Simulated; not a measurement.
# What PBE and CCSD(T) cost for Bi2F6

Bi2F6 has 8 atoms, and is taken here as neutral and with spin multiplicity 1. A run at the CCSD(T)/def2-SVP level (136 basis functions) needed 73 s, on 4 threads of an Arm Neoverse V1, building on an earlier run. Every run below took under five minutes.

Neighbour distances: Bi–Bi 3.49 Å, Bi–F 2.05 to 2.37 Å. Single points, run with an electronic-structure code. Settings: no search from other starts; core potential; started from an earlier run. Each run used 4 threads of an Arm Neoverse V1.

| Method | Basis | Energy (hartree) | Correlation energy (hartree) | HOMO–LUMO gap (eV) | Dipole (D) | Wall time | Notes |
| --- | --- | --- | --- | --- | --- | --- | --- |
| PBE-D4 | def2-TZVP (286 functions) | −1028.33384 | – | 4.03 | 6.07 | 4.7 s | also forces |
| r²SCAN-D4 | def2-TZVP (286 functions) | −1028.77696 | – | 4.52 | – | 8.5 s |  |
| PBE0-D4 | def2-TZVP (286 functions) | −1028.23352 | – | 6.20 | – | 10 s |  |
| ωB97M-V | def2-TZVP (286 functions) | −1028.52596 | – | 10.23 | – | 20 s |  |
| B2PLYP | def2-TZVP (286 functions) | −1028.04059 | – | – | – | 15 s | 14 frozen orbitals |
| MP2 | def2-TZVP (286 functions) | −1026.55712 | −2.40949 | – | – | 12 s | 14 frozen orbitals |
| CCSD(T) | def2-SVP (136 functions) | −1024.75925 | −1.40714 | – | – | 73 s | 14 frozen orbitals |

No ratio to PBE-D4/def2-TZVP is drawn for the higher levels, since the runs differ in settings.

The CCSD(T)/def2-SVP run was launched with `dft run in.yaml --threads 4 --pin off --events-out ev --progress --plain --max-ram 4787MiB`.

Times are wall-clock times, each measured once on a host shared with other jobs, which makes it rough. The program was a development build of December 2026, and later builds may differ in speed. The results hold for the settings shown, and need not be converged.
